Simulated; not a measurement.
# C2H6FInS at 11 levels of theory: results, times and hardware

C2H6FInS (SMILES FC[CH2][InH][SH]) has 11 atoms, and is taken here as neutral and with spin multiplicity 1. A run at the CCSD(T)/def2-TZVPP level (269 basis functions) took 6.7 min, on 4 threads of an Arm Neoverse V1. Every run below took under ten minutes.

Neighbour distances include: In–S 2.40 Å, In–C 2.18 Å, C–F 1.43 Å, C–C 1.50 Å. Single points, computed with an electronic-structure code. Settings: core potential. Each one ran with 4 threads of an Arm Neoverse V1.

| Method | Basis | Energy (hartree) | Correlation energy (hartree) | HOMO–LUMO gap (eV) | Dipole (D) | Wall time | Notes |
| --- | --- | --- | --- | --- | --- | --- | --- |
| BLYP-D4 | def2-TZVPP (269 functions) | −768.01272 | – | 4.16 | – | 2.7 s |  |
| revPBE-D4 | def2-TZVPP (269 functions) | −768.03944 | – | 4.33 | – | 2.6 s |  |
| B97M-V | def2-TZVPP (269 functions) | −767.96726 | – | 4.64 | – | 14 s |  |
| r²SCAN-D4 | def2-TZVPP (269 functions) | −768.05464 | – | 4.81 | 3.57 | 7.0 s | also forces |
| HSE06-D4 | def2-TZVPP (269 functions) | −767.75492 | – | 5.40 | – | 4.7 s |  |
| PBE0-D4 | def2-TZVPP (269 functions) | −767.77315 | – | 6.16 | – | 4.3 s |  |
| r²SCAN0-D4 | def2-TZVPP (269 functions) | −767.99595 | – | 6.51 | – | 7.5 s |  |
| B2PLYP | def2-TZVPP (269 functions) | −767.62659 | – | – | – | 8.5 s | 12 frozen orbitals |
| MP2 | def2-QZVPP (503 functions) | −766.84938 | −1.31656 | – | – | 30 s | 12 frozen orbitals |
| RPA@PBE | def2-TZVPP (269 functions) | −767.12061 | −1.67879 | – | – | 8.5 s | 12 frozen orbitals |
| CCSD(T) | def2-TZVPP (269 functions) | −766.65497 | −1.14266 | – | – | 6.7 min | 12 frozen orbitals |

At the same numerical settings on the same kind of machine, B2PLYP/def2-TZVPP took about 3.1 times as long as BLYP-D4/def2-TZVPP, RPA@PBE/def2-TZVPP about 3.1 times and CCSD(T)/def2-TZVPP about 150 times. No ratio to BLYP-D4/def2-TZVPP is drawn for r²SCAN-D4/def2-TZVPP or MP2/def2-QZVPP, since the runs differ in settings.

The CCSD(T)/def2-TZVPP run was launched with `dft run in.yaml --threads 4 --pin off --events-out ev --progress --plain --max-ram 10444MiB`.

Times are wall-clock times, each measured once on a shared host, where other jobs can slow it. The times of the program are those of a development build of December 2026. Unless noted, its times include a search for a lower state from other starts. The results hold for the settings shown, and need not be converged.
